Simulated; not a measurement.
# What PBE and CCSD(T) cost for C2H4O

C2H4O has 7 atoms, and is taken here with a charge of +1 and with spin multiplicity 2. A run at the CCSD(T)/def2-QZVPP level (288 basis functions) took 51 min, on 4 threads of an Intel Xeon at 2.5 GHz (Skylake/Cascade Lake).

Neighbour distances: C–O 1.28 Å, C–C 1.40 Å, O–H 0.97 Å, C–H 1.08 to 1.09 Å. Single points, computed with an electronic-structure code. Settings: unrestricted. Hardware for each run: 4 threads of an Intel Xeon at 2.5 GHz (Skylake/Cascade Lake).

| Method | Basis | Energy (hartree) | Correlation energy (hartree) | Wall time | Notes |
| --- | --- | --- | --- | --- | --- |
| LDA | def2-TZVPP | −152.25778 | – | 1.3 s |  |
| PBE-D4 | def2-TZVPP | −153.36391 | – | 2.0 s |  |
| r²SCAN-D4 | def2-TZVPP | −153.46413 | – | 4.2 s |  |
| B3LYP-D4 | def2-TZVPP | −153.55600 | – | 2.9 s |  |
| PBE0-D4 | def2-SVP (62 functions) | −153.19524 | – | 1.1 s |  |
| ωB97M-V | def2-TZVPP | −153.48274 | – | 7.0 s |  |
| B2PLYP | def2-TZVPP | −153.42471 | – | 4.0 s | 3 frozen orbitals |
| CCSD(T) | def2-TZVPP | −153.24021 | −0.56154 | 41 s | 3 frozen orbitals |
| CCSD(T) | def2-QZVPP (288 functions) | −153.28140 | −0.59569 | 51 min | 3 frozen orbitals |

No ratio to PBE-D4/def2-TZVPP is drawn for the higher levels, because of different settings or searches for a lower state.

The CCSD(T)/def2-QZVPP run was launched with `dft run input.yaml --threads 4 --pin off --max-ram 10240MiB --backend cpu --events-out ev --progress --plain --runs-dir out`.

Times are wall-clock times, each measured once on a host shared with other jobs, which makes it rough. The program was a development build of December 2026, and later builds may differ in speed. Unless noted, its times include a search for a lower state from other starts. The results hold for the settings shown, and need not be converged.
